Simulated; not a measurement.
# C4H11GaO: results and run times by method

C4H11GaO (SMILES C[O+]1C[CH2][GaH-]1[CH3]) has 17 atoms, and is taken here as neutral and with spin multiplicity 1. A run at the CCSD(T)/def2-SVP level (157 basis functions) finished in 12 s, on 4 threads of an Intel Xeon 6975P-C (Granite Rapids). Every run below took under a minute.

Neighbour distances include: Ga–O 2.20 Å, Ga–C 1.97 to 2.02 Å, C–O 1.40 to 1.44 Å, C–C 1.51 Å. Single points, run with an electronic-structure code. Hardware for each run: 4 threads of an Intel Xeon 6975P-C (Granite Rapids).
- MP2 (def2-TZVPP, 357 functions; 14 frozen orbitals): 5.7 s; energy −2157.23854 hartree, correlation energy −1.18055 hartree
- CCSD(T) (def2-SVP, 157 functions; 14 frozen orbitals): 12 s; energy −2156.61739 hartree, correlation energy −1.06877 hartree

No cost ratio is given, since the runs differ in settings.

Another geometry was used too. Neighbour distances include: Ga–O 2.19 Å, Ga–C 2.03 to 2.07 Å, C–O 1.41 to 1.44 Å, C–C 1.53 Å. Single point, computed with an electronic-structure code. Settings: def2-SVP (157 functions); no search from other starts. r²SCAN-D4 took 1.0 s on 4 threads of an Intel Xeon 6975P-C (Granite Rapids). Result: energy −2158.53781 hartree.

The CCSD(T)/def2-SVP run was launched with `dft run input.yaml --threads 4 --pin off --max-ram 7830MiB --events-out events.jsonl --progress --plain --runs-dir runs`.

Each time is the wall time of a single run on a shared host, where other jobs can slow it. The program was a development build of December 2026, and later builds may differ in speed. Unless noted, its times include a search for a lower state from other starts. Results belong to these settings; their convergence is not shown here.
